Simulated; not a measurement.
Timings for C2H10F2Si: PBE, CCSD(T) and more

C2H10F2Si has 15 atoms, and is taken here as neutral and with spin multiplicity 1. A run at the CCSD(T)/def2-TZVPP level (306 basis functions) finished in 4.2 min, on 8 threads of an Intel Xeon at 2.5 GHz. Every run below took under five minutes.

Neighbour distances: Si–C 1.86 to 1.88 Å, Si–H 1.49 Å, F–H 0.93 Å, C–H 1.09 to 1.10 Å. No bond of normal length joins C2H8Si, HF and HF, which come within 1.76 Å. The geometry need not be a minimum. Single points, computed with an electronic-structure code. Each run used 8 threads of an Intel Xeon at 2.5 GHz.

Method     Basis                       Energy (hartree)  Correlation energy (hartree)  HOMO–LUMO gap (eV)  Wall time  Notes
LDA        def2-TZVPP (306 functions)  −568.31437        –                             –                   2.2 s
PBE-D4     def2-TZVPP (306 functions)  −571.10654        –                             –                   3.2 s
B97M-V     def2-TZVPP (306 functions)  −571.41885        –                             –                   8.6 s
r²SCAN-D4  def2-TZVPP (306 functions)  −571.40433        –                             –                   4.6 s
HF         STO-3G (39 functions)       −562.24866        –                             –                   0.30 s
B3LYP-D4   def2-TZVPP (306 functions)  −571.61780        –                             –                   4.4 s
PBE0-D4    def2-TZVPP (306 functions)  −571.15573        –                             9.54                4.7 s
ωB97M-V    def2-TZVPP (306 functions)  −571.42563        –                             –                   9.1 s
PBE-QIDH   def2-TZVPP (306 functions)  −571.03638        –                             –                   8.5 s      9 frozen orbitals
MP2        def2-QZVPP (598 functions)  −570.66946        −1.12738                      –                   34 s       9 frozen orbitals
RPA@PBE    def2-TZVPP (306 functions)  −571.17053        −1.70745                      –                   7.5 s      9 frozen orbitals
CCSD(T)    def2-TZVPP (306 functions)  −570.64788        −1.12798                      –                   4.2 min    9 frozen orbitals

With matching settings and hardware, PBE-QIDH/def2-TZVPP took about 2.7 times as long as PBE-D4/def2-TZVPP, RPA@PBE/def2-TZVPP about 2.4 times and CCSD(T)/def2-TZVPP about 80 times. No ratio to PBE-D4/def2-TZVPP is drawn for MP2/def2-QZVPP, since the runs differ in settings.

The CCSD(T)/def2-TZVPP run was launched with:
    dft run in.yaml --threads 8 --pin off --events-out ev --progress --plain --max-ram 19148MiB

Each time is the wall time of a single run on a shared host, where other jobs can slow it. The times of the program are those of a development build of December 2026. Unless noted, its times include a search for a lower state from other starts. Results belong to these settings; their convergence is not shown here.
